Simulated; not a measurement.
# The cost of calculations on Pt2Se3

Pt2Se3 has 5 atoms, and is taken here as neutral and with spin multiplicity 1. A run at the MP2/def2-TZVP level (224 basis functions) finished in 14 s, on 4 threads of an Arm Neoverse V2, building on an earlier run. Every run below took under five minutes.

Neighbour distances: Pt–Pt 2.76 Å, Pt–Se 2.31 to 2.50 Å, Se–Se 2.44 Å. Single points, run with an electronic-structure code. Settings: def2-TZVP (224 functions); no search from other starts; core potential; started from an earlier run. Each run used 4 threads of an Arm Neoverse V2.

| Method | Energy (hartree) | Correlation energy (hartree) | HOMO–LUMO gap (eV) | Dipole (D) | Wall time | Notes |
| --- | --- | --- | --- | --- | --- | --- |
| PBE-D4 | −7442.54209 | – | 0.34 | 1.41 | 4.3 s | also forces |
| B97M-V | −7442.12374 | – | 0.45 | – | 16 s |  |
| r²SCAN-D4 | −7443.57084 | – | 0.43 | – | 9.0 s |  |
| PBE0-D4 | −7442.61578 | – | 1.77 | – | 8.5 s |  |
| ωB97M-V | −7442.85185 | – | 5.29 | – | 95 s |  |
| B2PLYP | −7441.98798 | – | – | – | 16 s | 27 frozen orbitals |
| MP2 | −7438.14504 | −1.76435 | – | – | 14 s | 27 frozen orbitals |

No ratio to PBE-D4 is drawn for the higher levels, since the runs differ in settings.

The MP2 run was launched with `dft run in.yaml --threads 4 --pin off --events-out ev --progress --plain --max-ram 4787MiB`.

Each time is the wall time of a single run on a shared host, where other jobs can slow it. The times of the program are those of a development build of December 2026. Results belong to these settings; their convergence is not shown here.
